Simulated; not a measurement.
# Li16Br5Cl11 at 2 levels of theory: results, times and hardware

The system is a periodic cell of composition Li16Br5Cl11. A run at the HSE06 level (64 atoms, 1×1×1 k mesh) finished in 2.0 min, on 7 threads of an Arm Neoverse V2. Every run below took under five minutes.

Cell: 64 atoms, space group P1, edges of 10.359 Å, angles of 90°, 17.37 Å³ per atom. Single point with forces, populations and analysis of states, computed with an electronic-structure code. Settings: plane waves to 420 eV with PAW; a 1×1×1 k mesh; no spin polarisation. HSE06 took 2.0 min on 7 threads of an Arm Neoverse V2. Result: gap 6.91 eV, largest force 0.025 eV/Å.

Starting cell: 64 atoms, space group P1, edges of 10.347 Å, angles of 90°, 17.31 Å³ per atom. Relaxation of the atoms and part of the cell, computed with an electronic-structure code. Further output: populations. Settings: plane waves to 420 eV with PAW; a 1×1×1 shifted k mesh; no spin polarisation; symmetry off. PBEsol took 32 s on 7 threads of an Arm Neoverse V2. Result: relaxed volume 17.37 Å³/atom, gap 5.94 eV.

The HSE06 run was launched with `dft run in.yaml --threads 7 --pin off --max-ram 13300MiB --runs-dir r --events-out ev --progress --plain`.

Each time is the wall time of a single run on a shared host, where other jobs can slow it. The program was a development build of December 2026, and later builds may differ in speed. Gaps are read on the k mesh, which can miss the band edges. Results belong to these settings; their convergence is not shown here.
